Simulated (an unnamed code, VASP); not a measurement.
Ta: results and run times by method

The system is a periodic cell of composition Ta. A run at the HSE06 level (1 atom, 1×1×1 k mesh) took 20 s in the unnamed code, on 4 threads of an Arm Neoverse V1.

Cell: 1 atom, edges of 14.000, 14.400 and 14.800 Å, angles of 90°. Single points, run with the unnamed code. Settings: a 1×1×1 k mesh; spin-polarised; symmetry off. Each run used 4 threads of an Arm Neoverse V1.

Method  Basis                      Gap (eV)  Net moment (μB)  Wall time
PBE     PAW (another set), 420 eV  0.62      3.00             25 s
PBEsol  PAW (another set), 420 eV  0.47      3.00             41 s
r²SCAN  PAW (another set), 500 eV  1.38      3.00             22 min
HSE06   PAW (another set), 420 eV  2.11      3.00             20 s
PBE0    PAW (another set), 420 eV  2.90      3.00             19 s

No ratio to PBE is drawn for r²SCAN, HSE06 or PBE0, because of different settings or searches for a lower state. From PBE to HSE06 the gap goes from 0.62 to 2.11 eV.

The cell is the same as above. Single points with populations, computed with VASP 6.6.1. Settings: a 1×1×1 k mesh; spin-polarised; symmetry off.

Method  Basis                Gap (eV)  Net moment (μB)
PBEsol  PAW (Ta_pv), 520 eV  none      3.00
r²SCAN  PAW (Ta_pv), 440 eV  1.41      3.00
PBE0    PAW (Ta_pv), 520 eV  2.90      3.00

PBE0 gives a gap of 2.90 eV where PBEsol gives none.

The HSE06 run was launched with:
    dft run input.yaml --threads 4 --pin off --max-ram 10240MiB --backend cpu --events-out ev --progress --plain --runs-dir out

Each time is the wall time of a single run on a shared host, where other jobs can slow it. The times of the unnamed code are those of a development build of December 2026. With spin, its times can include a search for a lower state. Gaps lie between the cell's highest filled and lowest empty level on the k mesh. The results hold for the settings shown, and need not be converged.
